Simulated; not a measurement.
Timings for GaSi2NH6F2: PBE0, CCSD(T) and more

GaSi2NH6F2 has 12 atoms, and is taken here as neutral and with spin multiplicity 1. A run at the CCSD(T)/def2-SVP level (140 basis functions) finished in 44 s, on 2 threads of an Arm Neoverse V1. Every run below took under a minute.

Neighbour distances include: Ga–Si 2.82 Å, Ga–N 1.94 Å, Si–F 1.64 to 1.70 Å, Si–N 1.70 to 1.71 Å. Single points, computed with an electronic-structure code. Each one ran with 2 threads of an Arm Neoverse V1.

Method   Basis                       Energy (hartree)  Correlation energy (hartree)  HOMO–LUMO gap (eV)  Dipole (D)  Wall time  Notes
PBE0     def2-SVPD (200 functions)   −2760.69226       –                             6.29                0.61        12 s       also forces
MP2      def2-TZVPP (309 functions)  −2759.45426       −1.18063                      –                   –           15 s       22 frozen orbitals
CCSD(T)  def2-SVP (140 functions)    −2758.48892       −1.00297                      –                   –           44 s       22 frozen orbitals

No ratio to PBE0/def2-SVPD is drawn for MP2/def2-TZVPP or CCSD(T)/def2-SVP, since the runs differ in settings.

The CCSD(T)/def2-SVP run was launched with:
    dft run input.yaml --threads 2 --pin off --max-ram 6090MiB --events-out events.jsonl --progress --plain --runs-dir runs

Times are wall-clock times, each measured once on a host shared with other jobs, which makes it rough. The times of the program are those of a development build of December 2026. Unless noted, its times include a search for a lower state from other starts. The results hold for the settings shown, and need not be converged.
